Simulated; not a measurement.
# How long does RPA@PBE take for NaCu6?

NaCu6 has 7 atoms, and is taken here with a charge of −1 and with spin multiplicity 1. A run at the RPA@PBE/def2-TZVPD level (323 basis functions) took 33 s, on 4 threads of an Arm Neoverse V2, building on an earlier run. Every run below took under a minute.

Neighbour distances: Cu–Cu 2.33 to 2.47 Å, Na–Cu 2.68 to 3.27 Å. Single points, computed with an electronic-structure code. Settings: def2-TZVPD (323 functions); no search from other starts; started from an earlier run. Each run used 4 threads of an Arm Neoverse V2.

| Method | Energy (hartree) | Correlation energy (hartree) | HOMO–LUMO gap (eV) | Wall time | Notes |
| --- | --- | --- | --- | --- | --- |
| PBE-D4 | −10004.11970 | – | 0.97 | 15 s | also forces |
| r²SCAN-D4 | −10005.53725 | – | 1.14 | 27 s |  |
| HF | −9995.49130 | – | 3.73 | 20 s |  |
| BHLYP-D4 | −10005.22326 | – | 2.75 | 29 s |  |
| PBE0-D4 | −10004.05640 | – | 1.92 | 33 s |  |
| RPA@PBE | −9998.77326 | −3.59963 | – | 33 s | 55 frozen orbitals |

No ratio to PBE-D4 is drawn for the higher levels, since the runs differ in settings.

The RPA@PBE run was launched with `dft run in.yaml --threads 4 --pin off --events-out ev --progress --plain --max-ram 4787MiB`.

Times are wall-clock times, each measured once on a host shared with other jobs, which makes it rough. The program was a development build of December 2026, and later builds may differ in speed. Results belong to these settings; their convergence is not shown here.
